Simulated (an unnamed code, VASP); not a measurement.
# How long does HSE06 take for BeSnSb2?

The system is a crystal of composition BeSnSb2. A run at the HSE06 level (4 atoms, 6×6×4 k mesh) needed 5.3 min in the unnamed code, on 2 threads of an Arm Neoverse V1.

Cell: 4 atoms, space group P3m1, edges of 4.276, 4.276 and 7.163 Å, angles of 90°, 90° and 120°, 28.36 Å³ per atom. Single points with forces and stress, run with the unnamed code. Settings: no spin polarisation. Each one ran with 2 threads of an Arm Neoverse V1.

| Method | Basis | k mesh | Gap (eV) | Pressure (GPa) | Largest force (eV/Å) | Wall time | Notes |
| --- | --- | --- | --- | --- | --- | --- | --- |
| PBE | PAW, 420 eV | 12×12×4 | none | 1.0 | 0.281 | 14 s | also bands on a path |
| r²SCAN | PAW, 500 eV | 6×6×4 | none | 0.0 | 0.000 | 9.6 s |  |
| HSE06 | PAW, 420 eV | 6×6×4 | 0.13 | −0.6 | 0.062 | 5.3 min | also bands on a path |
| PBE0 | PAW, 420 eV | 6×6×4 | 0.67 | −0.7 | 0.101 | 3.4 min |  |

No ratio to PBE is drawn for r²SCAN, HSE06 or PBE0, since the runs differ in settings.

Starting cell: 4 atoms, space group P3m1, edges of 4.301, 4.301 and 7.199 Å, angles of 90°, 90° and 120°, 28.84 Å³ per atom. Relaxations of cell and atoms, run with VASP 6.6.1. Settings: a 6×6×4 k mesh; no spin polarisation.

| Method | Basis | Relaxed volume (Å³/atom) | Gap (eV) |
| --- | --- | --- | --- |
| LDA | PAW (Be, Sb, Sn_d), 600 eV | 27.03 | none |
| r²SCAN | PAW (Be, Sb, Sn_d), 660 eV | 28.43 | none |

Starting cell: 4 atoms, space group P3m1, edges of 4.276, 4.276 and 7.163 Å, angles of 90°, 90° and 120°, 28.36 Å³ per atom. Relaxation of cell and atoms, computed with the unnamed code. Further output: fields on a grid. Settings: plane waves to 420 eV with PAW; a 6×6×2 k mesh; no spin polarisation. HSE06 took 6.4 min on 2 threads of an Arm Neoverse V1. Result: relaxed volume 28.02 Å³/atom, gap 0.19 eV.

The HSE06 (single point) run was launched with `dft run input.yaml --threads 2 --pin off --max-ram 2211MiB --backend cpu --events-out ev --progress --plain --runs-dir out`.

Times are wall-clock times, each measured once on a shared host, where other jobs can slow it. The unnamed code was a development build of December 2026, and later builds may differ in speed. Gaps are read on the k mesh, which can miss the band edges. The results hold for the settings shown, and need not be converged.
